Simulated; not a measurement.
# Hf3TiO8 at 4 levels of theory: results, times and hardware

The system is a periodic cell of composition Hf3TiO8. A run at the HSE06 level (12 atoms, 4×4×4 k mesh) needed 64 s, on 8 threads of an Intel Xeon 6975P-C (Granite Rapids).

Cell: 12 atoms, space group P1, edges of 5.237, 5.098 and 5.031 Å, angles of 89.4°, 99.5° and 89.3°, 11.04 Å³ per atom. Single points with forces and stress, computed with an electronic-structure code. Settings: no spin polarisation.
- PBEsol (plane waves to 420 eV with PAW (an earlier set); 4×4×4 mesh): 15 s on 3 threads of an Intel Xeon at 2.3 GHz; gap 2.97 eV, pressure 0.0 GPa, largest force 0.002 eV/Å
- r²SCAN (plane waves to 500 eV with PAW (an earlier set); 6×6×6 mesh): 21 s on 8 threads of an Intel Xeon 6975P-C (Granite Rapids); gap 3.38 eV, pressure 2.0 GPa, largest force 0.103 eV/Å
- HSE06 (plane waves to 420 eV with PAW (an earlier set); 4×4×4 mesh): 64 s on 8 threads of an Intel Xeon 6975P-C (Granite Rapids); gap 4.62 eV, pressure 1.4 GPa, largest force 0.319 eV/Å

No ratio to PBEsol is drawn for r²SCAN or HSE06, since the runs differ in hardware and settings. The gap is 1.65 eV wider with HSE06 than with PBEsol.

Starting cell: 12 atoms, space group P1, edges of 5.219, 5.005 and 5.033 Å, angles of 90°, 10.96 Å³ per atom. Relaxations of cell and atoms, computed with an electronic-structure code. Settings: a 4×4×4 k mesh; no spin polarisation. Each run used 8 threads of an Intel Xeon 6975P-C (Granite Rapids).
- PBE (plane waves to 420 eV with PAW (an earlier set)): 45 s; relaxed volume 11.53 Å³/atom, gap 3.14 eV
- r²SCAN (plane waves to 500 eV with PAW (an earlier set)): 1.8 min; relaxed volume 11.24 Å³/atom, gap 3.55 eV

No cost ratio is given, since the runs differ in settings.

The HSE06 run was launched with `dft run input.yaml --threads 8 --pin off --max-ram 22528MiB --backend cpu --events-out ev --progress --plain --runs-dir out`.

Each time is the wall time of a single run on a shared host, where other jobs can slow it. The times of the program are those of a development build of December 2026. Gaps are read on the k mesh, which can miss the band edges. Results belong to these settings; their convergence is not shown here.
